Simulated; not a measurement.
# The cost of calculations on Si2H3O2

Si2H3O2 (SMILES O=[SiH]O[SiH2]) has 7 atoms, and is taken here as neutral and with spin multiplicity 2. A run at the r²SCAN-D4/def2-SVP level (79 basis functions) finished in 1.9 s, on 1 thread of an Intel Xeon 6975P-C (Granite Rapids). Every run below took under ten seconds.

Neighbour distances: Si–O 1.50 to 1.63 Å, Si–H 1.44 to 1.45 Å. Single points, computed with an electronic-structure code. Settings: unrestricted. Each one ran with 1 thread of an Intel Xeon 6975P-C (Granite Rapids).

| Method | Basis | Energy (hartree) | Wall time | Notes |
| --- | --- | --- | --- | --- |
| r²SCAN-D4 | def2-SVP (79 functions) | −730.82610 | 1.9 s | no search from other starts |
| HF | STO-3G (31 functions) | −720.54291 | 0.22 s |  |

No cost ratio is given, since the runs differ in settings. ⟨S²⟩ of the unrestricted determinant reaches 1.08, against 0.75 for a pure spin state.

The r²SCAN-D4/def2-SVP run was launched with `dft run input.yaml --threads 1 --pin off --max-ram 2610MiB --events-out events.jsonl --progress --plain --runs-dir runs`.

Times are wall-clock times, each measured once on a host shared with other jobs, which makes it rough. The program was a development build of December 2026, and later builds may differ in speed. Unless noted, its times include a search for a lower state from other starts. Results belong to these settings; their convergence is not shown here.
